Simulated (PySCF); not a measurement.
How long does PBE0 take for C3H2NS?

C3H2NS (SMILES [c]1cscn1) has 7 atoms, and is taken here as neutral and with spin multiplicity 2. A run at the PBE0-D3(BJ)/def2-TZVP level (173 basis functions) needed 10 s in PySCF, on 1 thread of an AMD EPYC 7B13 (Zen 3). Every run below took under a minute.

Neighbour distances: C–S 1.73 Å, C–N 1.31 to 1.32 Å, C–C 1.36 Å, C–H 1.09 Å. Single points, run with PySCF 2.14.0 (with in-house routines). Settings: def2-TZVP (173 functions); unrestricted; density fitting. Each one ran with 1 thread of an AMD EPYC 7B13 (Zen 3).

Method        Energy (hartree)  Dipole (D)  Wall time
BP86-D3(BJ)   −568.49985        1.98        14 s
OPBE          −568.35392        1.85        16 s
M06-L         −568.41418        1.85        27 s
HF            −566.73253        1.77        4.2 s
PBE0-D3(BJ)   −568.11035        2.03        10 s
ωB97X-D3(BJ)  −568.51074        2.10        11 s

At the same numerical settings on the same kind of machine, PBE0-D3(BJ) took about 0.70 times as long as BP86-D3(BJ). A ratio under one can come from fewer iterations or a quieter host. No ratio to BP86-D3(BJ) is drawn for M06-L, since the runs differ in settings. ⟨S²⟩ of the unrestricted determinant reaches 1.12, against 0.75 for a pure spin state.

Each time is the wall time of a single run on a shared host, where other jobs can slow it. The results hold for the settings shown, and need not be converged.
